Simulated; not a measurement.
# CHF2S: results and run times by method

CHF2S (SMILES F[C-](F)S) has 5 atoms, and is taken here with a charge of −1 and with spin multiplicity 1. A run at the CCSD(T)/def2-SVPD level (101 basis functions) took 8.1 s, on 1 thread of an Intel Xeon 6975P-C (Granite Rapids). Every run below took under ten seconds.

Neighbour distances: C–S 1.86 Å, C–F 1.42 Å, S–H 1.37 Å. Single points, run with an electronic-structure code. Each one ran with 1 thread of an Intel Xeon 6975P-C (Granite Rapids).

| Method | Basis | Energy (hartree) | Correlation energy (hartree) | Wall time | Notes |
| --- | --- | --- | --- | --- | --- |
| MP2 | def2-TZVPPD (185 functions) | −635.77681 | −0.85789 | 3.3 s | 8 frozen orbitals |
| CCSD(T) | def2-SVPD (101 functions) | −635.23314 | −0.72974 | 8.1 s | 8 frozen orbitals |

No cost ratio is given, since the runs differ in settings.

Another geometry was used too. Neighbour distances: C–S 1.88 Å, C–F 1.42 Å, S–H 1.34 Å. Single point, run with an electronic-structure code. Settings: def2-SVPD (101 functions); no search from other starts. r²SCAN-D4 took 1.2 s on 1 thread of an Intel Xeon 6975P-C (Granite Rapids). Result: energy −636.14357 hartree, HOMO–LUMO gap 3.67 eV.

The highest filled level lies above zero in at least one run, where the extra charge is then held only by the finite basis.

The CCSD(T)/def2-SVPD run was launched with `dft run input.yaml --threads 1 --pin off --max-ram 2610MiB --events-out events.jsonl --progress --plain --runs-dir runs`.

Times are wall-clock times, each measured once on a host shared with other jobs, which makes it rough. The program was a development build of December 2026, and later builds may differ in speed. Unless noted, its times include a search for a lower state from other starts. The results hold for the settings shown, and need not be converged.
